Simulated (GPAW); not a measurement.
# What PBE and r²SCAN cost for Cd4Se2S2

The system is a slab of composition Cd4Se2S2. A run at the r²SCAN level (8 atoms, 7×7×1 k mesh) took 15 min in GPAW, on 1 thread of an Arm Neoverse V1.

Cell: 8 atoms, edges of 4.298, 4.298 and 26.438 Å, angles of 90°, 90° and 120°. Single points with forces, computed with GPAW 26.7.0. Settings: plane waves to 450 eV with PAW; a 7×7×1 k mesh; no spin polarisation. Hardware for each run: 1 thread of an Arm Neoverse V1.
- PBE: 3.9 min; no gap, largest force 0.739 eV/Å
- r²SCAN: 15 min; no gap, largest force 0.762 eV/Å

No cost ratio is given, because of possibly different loads on the hosts. The forces show that the atoms are well away from equilibrium.

The r²SCAN run was launched with `OMP_NUM_THREADS=1 python run.py`.

Times are wall-clock times, each measured once on a host shared with other jobs, which makes it rough. The results hold for the settings shown, and need not be converged.
